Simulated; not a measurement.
# How long does CCSD(T) take for CH4BClO?

CH4BClO (SMILES OCBCl) has 8 atoms, and is taken here as neutral and with spin multiplicity 1. A run at the CCSD(T)/def2-TZVPP level (191 basis functions) needed 58 s, on 2 threads of an Arm Neoverse V1. Every run below took under a minute.

Neighbour distances include: B–Cl 1.75 Å, C–O 1.40 Å, B–C 1.55 Å, O–H 0.96 Å. Single points, computed with an electronic-structure code. Each run used 2 threads of an Arm Neoverse V1.

| Method | Basis | Energy (hartree) | Correlation energy (hartree) | HOMO–LUMO gap (eV) | Dipole (D) | Wall time | Notes |
| --- | --- | --- | --- | --- | --- | --- | --- |
| BLYP-D4 | def2-TZVPP (191 functions) | −600.83870 | – | 4.06 | – | 2.2 s |  |
| revPBE-D4 | def2-TZVPP (191 functions) | −600.76723 | – | 4.05 | – | 2.0 s |  |
| B97M-V | def2-TZVPP (191 functions) | −600.74874 | – | 4.86 | – | 10 s |  |
| r²SCAN-D4 | def2-TZVPP (191 functions) | −600.77044 | – | 4.70 | 1.13 | 4.9 s | also forces |
| HSE06-D4 | def2-TZVPP (191 functions) | −600.55180 | – | 5.85 | – | 3.0 s |  |
| PBE0-D4 | def2-TZVPP (191 functions) | −600.56750 | – | 6.65 | – | 2.7 s |  |
| r²SCAN0-D4 | def2-TZVPP (191 functions) | −600.75202 | – | 7.12 | – | 5.0 s |  |
| B2PLYP | def2-TZVPP (191 functions) | −600.63680 | – | – | – | 4.8 s | 8 frozen orbitals |
| MP2 | def2-QZVPP (361 functions) | −600.11534 | −0.75848 | – | – | 17 s | 8 frozen orbitals |
| RPA@PBE | def2-TZVPP (191 functions) | −600.44274 | −1.14937 | – | – | 5.5 s | 8 frozen orbitals |
| CCSD(T) | def2-TZVPP (191 functions) | −600.10617 | −0.76867 | – | – | 58 s | 8 frozen orbitals |

At the same numerical settings on the same kind of machine, B2PLYP/def2-TZVPP took about 2.2 times as long as BLYP-D4/def2-TZVPP, RPA@PBE/def2-TZVPP about 2.5 times and CCSD(T)/def2-TZVPP about 26 times. No ratio to BLYP-D4/def2-TZVPP is drawn for r²SCAN-D4/def2-TZVPP or MP2/def2-QZVPP, since the runs differ in settings.

Neighbour distances at the start include: B–Cl 1.77 Å, C–O 1.40 Å, B–C 1.56 Å, O–H 0.98 Å. Geometry optimisations, computed with an electronic-structure code.

| Method | Basis | Energy (hartree) | Dipole (D) | Wall time | Hardware |
| --- | --- | --- | --- | --- | --- |
| r²SCAN-D4 | def2-SVP (80 functions) | −600.44593 | 1.12 | 23 s | 1 thread, AMD EPYC 9R45 (Zen 5) |
| PBE0-D4 | def2-TZVP (154 functions) | −600.56491 | 1.23 | 25 s | 2 threads, Arm Neoverse V1 |

No ratio is drawn from the two times, since the runs differ in hardware and settings.

The CCSD(T)/def2-TZVPP run was launched with `dft run in.yaml --threads 2 --pin off --events-out ev --progress --plain --max-ram 4352MiB`.

Times are wall-clock times, each measured once on a host shared with other jobs, which makes it rough. The program was a development build of December 2026, and later builds may differ in speed. Unless noted, its times include a search for a lower state from other starts. The results hold for the settings shown, and need not be converged.
